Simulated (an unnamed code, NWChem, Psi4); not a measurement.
# C2HBF at 11 levels of theory: results, times and hardware

C2HBF has 5 atoms, and is taken here as neutral and with spin multiplicity 2. A run at the CCSD(T)/def2-TZVPP level (138 basis functions) needed 46 s in the unnamed code, on 2 threads of an Intel Xeon Platinum 8259CL (Cascade Lake).

Neighbour distances: B–F 1.32 Å, C–C 1.21 Å, B–C 1.52 Å, B–H 1.19 Å. Single points, computed with the unnamed code. Settings: def2-TZVPP (138 functions); unrestricted. Each one ran with 2 threads of an Intel Xeon Platinum 8259CL (Cascade Lake).

| Method | Energy (hartree) | Correlation energy (hartree) | Wall time | Notes |
| --- | --- | --- | --- | --- |
| PBE-D4 | −201.21861 | – | 4.5 s |  |
| r²SCAN-D4 | −201.35241 | – | 6.0 s |  |
| B3LYP-D4 | −201.46569 | – | 6.5 s |  |
| PBE0-D4 | −201.22552 | – | 5.5 s |  |
| ωB97M-V | −201.39031 | – | 19 s |  |
| CCSD(T) | −201.06877 | −0.63464 | 46 s | 4 frozen orbitals |

No ratio to PBE-D4 is drawn for the higher levels, because of different settings or searches for a lower state. ⟨S²⟩ of the unrestricted determinant reaches 1.18, against 0.75 for a pure spin state. The T1 diagnostic reaches 0.049, so coupled cluster is less dependable here than usual.

Another geometry was used too. Neighbour distances: B–F 1.31 Å, C–C 1.20 Å, B–C 1.52 Å, B–H 1.17 Å. Single points, run with Psi4 1.11. Settings: unrestricted.

| Method | Basis | Energy (hartree) | Correlation energy (hartree) | Dipole (D) | Hardware | Notes |
| --- | --- | --- | --- | --- | --- | --- |
| BLYP | def2-SVP (61 functions) | −201.17472 | – | 0.67 | 1 thread, Intel Xeon Platinum 8488C (Sapphire Rapids) |  |
| CAM-B3LYP | def2-TZVP (130 functions) | −201.37035 | – | 0.82 | 1 thread, Intel Xeon 6975P-C (Granite Rapids) |  |
| MP2 | heavy-aug-cc-pVDZ (97 functions) | −200.95444 | −0.47106 | – | 1 thread, Intel Xeon Platinum 8488C (Sapphire Rapids) | 4 frozen orbitals; sfX2C; fitted SCF |

No ratio to BLYP/def2-SVP is drawn for CAM-B3LYP/def2-TZVP or MP2/heavy-aug-cc-pVDZ, since the runs differ in hardware or settings. ⟨S²⟩ of the unrestricted determinant reaches 1.14, against 0.75 for a pure spin state.

The geometry is the same as just above. Single points with forces, computed with NWChem 7.3.0. Settings: unrestricted.

| Method | Basis | Energy (hartree) | Dipole (D) | Hardware | Notes |
| --- | --- | --- | --- | --- | --- |
| VSXC | def2-SVP (61 functions) | −201.41560 | 0.66 | 1 thread, Intel Xeon 6975P-C (Granite Rapids) | DKH2 |
| B3LYP | 6-31G* | −201.37203 | – | 1 thread, Intel Xeon Platinum 8488C (Sapphire Rapids) | Cartesian functions |

The CCSD(T)/def2-TZVPP run was launched with `dft run in.yaml --threads 2 --pin off --events-out ev --progress --plain --max-ram 4352MiB`.

Each time is the wall time of a single run on a shared host, where other jobs can slow it. The times of the unnamed code are those of a development build of December 2026. Unless noted, its times include a search for a lower state from other starts. The results hold for the settings shown, and need not be converged.
